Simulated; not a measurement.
AlSi6: results and run times by method

AlSi6 has 7 atoms, and is taken here as neutral and with spin multiplicity 2. A run at the CCSD(T)/def2-SVP level (126 basis functions) took 46 s, on 4 threads of an Intel Xeon at 2.5 GHz, building on an earlier run. Every run below took under five minutes.

Neighbour distances: Si–Si 2.21 to 2.66 Å, Al–Si 2.43 to 2.88 Å. Single points, computed with an electronic-structure code. Settings: unrestricted; no search from other starts. Each run used 4 threads of an Intel Xeon at 2.5 GHz.

Method     Basis                      Energy (hartree)  Correlation energy (hartree)  Dipole (D)  Wall time  Notes
PBE-D4     def2-TZVP (259 functions)  −1978.39045       –                             0.81        26 s       started from an earlier run; also forces
revPBE-D4  def2-TZVP (259 functions)  −1979.00942       –                             –           23 s       started from an earlier run
r²SCAN-D4  def2-TZVP (259 functions)  −1979.17760       –                             –           61 s       started from an earlier run
HF         STO-3G (63 functions)      −1952.31089       –                             –           3.1 s
PBE0-D4    def2-TZVP (259 functions)  −1978.53184       –                             –           68 s       started from an earlier run
ωB97X-V    def2-TZVP (259 functions)  −1978.95630       –                             –           1.7 min    started from an earlier run
MP2        def2-TZVP (259 functions)  −1976.07359       −0.69009                      –           47 s       35 frozen orbitals; started from an earlier run
CCSD(T)    def2-SVP (126 functions)   −1975.38775       −0.69018                      –           46 s       35 frozen orbitals; started from an earlier run

No ratio to PBE-D4/def2-TZVP is drawn for the higher levels, since the runs differ in settings. ⟨S²⟩ of the unrestricted determinant reaches 2.50, against 0.75 for a pure spin state. The T1 diagnostic reaches 0.073, so coupled cluster is less dependable here than usual.

The CCSD(T)/def2-SVP run was launched with:
    dft run in.yaml --threads 4 --pin off --events-out ev --progress --plain --max-ram 4787MiB

Each time is the wall time of a single run on a host shared with other jobs, which makes it rough. The times of the program are those of a development build of December 2026. The results hold for the settings shown, and need not be converged.
